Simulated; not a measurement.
# How long does CCSD(T) take for CH5GaOSe?

CH5GaOSe (SMILES O[CH2][GaH][SeH]) has 9 atoms, and is taken here as neutral and with spin multiplicity 1. A run at the CCSD(T)/def2-TZVPP level (228 basis functions) took 3.5 min, on 4 threads of an Arm Neoverse V1. Every run below took under five minutes.

Neighbour distances include: Ga–Se 2.33 Å, Ga–C 1.99 Å, C–O 1.42 Å, Se–H 1.47 Å. Single points, computed with an electronic-structure code. Each run used 4 threads of an Arm Neoverse V1.

| Method | Basis | Energy (hartree) | Correlation energy (hartree) | HOMO–LUMO gap (eV) | Dipole (D) | Wall time | Notes |
| --- | --- | --- | --- | --- | --- | --- | --- |
| LDA | def2-TZVPP (228 functions) | −4435.43927 | – | 3.70 | – | 1.3 s |  |
| BLYP-D4 | def2-TZVPP (228 functions) | −4442.89594 | – | 3.76 | – | 2.2 s |  |
| B97M-V | def2-TZVPP (228 functions) | −4441.98153 | – | 4.21 | – | 11 s |  |
| r²SCAN-D4 | def2-TZVPP (228 functions) | −4442.73144 | – | 4.28 | 1.68 | 4.8 s | also forces |
| HSE06-D4 | def2-TZVPP (228 functions) | −4442.14858 | – | 5.11 | – | 3.8 s |  |
| LC-ωPBE | def2-TZVPP (228 functions) | −4442.16603 | – | 10.50 | – | 3.0 s |  |
| PBE0-D4 | def2-TZVPP (228 functions) | −4442.15230 | – | 5.87 | – | 3.5 s |  |
| PBE-QIDH | def2-TZVPP (228 functions) | −4441.47583 | – | – | – | 6.5 s | 20 frozen orbitals |
| MP2 | def2-QZVPP (442 functions) | −4440.39389 | −1.50272 | – | – | 27 s | 20 frozen orbitals |
| RPA@PBE | def2-TZVPP (228 functions) | −4440.16420 | −1.43803 | – | – | 6.0 s | 20 frozen orbitals |
| CCSD(T) | def2-TZVPP (228 functions) | −4439.77522 | −0.97691 | – | – | 3.5 min | 20 frozen orbitals |

On like hardware and at like settings, PBE-QIDH/def2-TZVPP took about 5.0 times as long as LDA/def2-TZVPP, RPA@PBE/def2-TZVPP about 4.6 times and CCSD(T)/def2-TZVPP about 160 times. No ratio to LDA/def2-TZVPP is drawn for r²SCAN-D4/def2-TZVPP or MP2/def2-QZVPP, since the runs differ in settings.

The CCSD(T)/def2-TZVPP run was launched with `dft run in.yaml --threads 4 --pin off --events-out ev --progress --plain --max-ram 10444MiB`.

Times are wall-clock times, each measured once on a shared host, where other jobs can slow it. The program was a development build of December 2026, and later builds may differ in speed. Unless noted, its times include a search for a lower state from other starts. The results hold for the settings shown, and need not be converged.
